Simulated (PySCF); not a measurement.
C6HF3N2: results and run times by method

C6HF3N2 (SMILES C#CC(C#N)(C#N)C(F)(F)F) has 12 atoms, and is taken here as neutral and with spin multiplicity 1. An NMR calculation at the PBE0/cc-pVDZ level (159 basis functions) took 31 s in PySCF, on 1 thread of an Arm Neoverse V1. Every run below took under five minutes.

Neighbour distances: C–F 1.33 Å, C–N 1.14 Å, C–C 1.20 to 1.55 Å, C–H 1.05 Å. NMR calculations, run with PySCF 2.14.0 (with in-house routines). Settings: density fitting. Each run used 1 thread of an Arm Neoverse V1.

Method  Basis                         Mean C shielding (ppm)  Mean H shielding (ppm)  HOMO–LUMO gap (eV)  Wall time  Notes
HSE06   STO-3G (56 functions)         166.8                   29.84                   8.42                11 s       continuum solvent, tetrahydrofuran
PBE0    cc-pVDZ (159 functions)       112.9                   29.69                   8.43                31 s       also field gradients
ωB97X   ANO-RCC-VDZP (159 functions)  104.7                   28.78                   13.08               1.8 min

No ratio to HSE06/STO-3G is drawn for PBE0/cc-pVDZ or ωB97X/ANO-RCC-VDZP, since the runs differ in settings.

Each time is the wall time of a single run on a host shared with other jobs, which makes it rough. Results belong to these settings; their convergence is not shown here.
